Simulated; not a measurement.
Si3H6BrF at 2 levels of theory: results, times and hardware

Si3H6BrF (SMILES F[SiH](Br)[SiH2][SiH3]) has 11 atoms, and is taken here as neutral and with spin multiplicity 3, which need not be its ground state. A run at the PBE0/def2-SVPD level (184 basis functions) needed 34 s, on 2 threads of an Intel Xeon Platinum 8488C (Sapphire Rapids). Every run below took under a minute.

Neighbour distances: Si–Br 2.24 Å, Si–Si 2.35 to 2.36 Å, Si–F 1.63 Å, Si–H 1.49 to 1.50 Å. Single point, computed with an electronic-structure code. Settings: def2-SVPD (184 functions); unrestricted. PBE0 took 34 s on 2 threads of an Intel Xeon Platinum 8488C (Sapphire Rapids). Result: energy −3544.57493 hartree.

Another geometry was used too. Neighbour distances: Si–Br 2.23 Å, Si–Si 2.31 to 2.33 Å, Si–F 1.61 Å, Si–H 1.45 to 1.47 Å. Single point, run with an electronic-structure code. Settings: def2-SVP (130 functions); unrestricted; no search from other starts. r²SCAN-D4 took 3.6 s on 2 threads of an Intel Xeon Platinum 8488C (Sapphire Rapids). Result: energy −3545.19405 hartree.

The PBE0/def2-SVPD run was launched with:
    dft run input.yaml --threads 2 --pin off --max-ram 5220MiB --events-out events.jsonl --progress --plain --runs-dir runs

Each time is the wall time of a single run on a host shared with other jobs, which makes it rough. The program was a development build of December 2026, and later builds may differ in speed. Unless noted, its times include a search for a lower state from other starts. The results hold for the settings shown, and need not be converged.
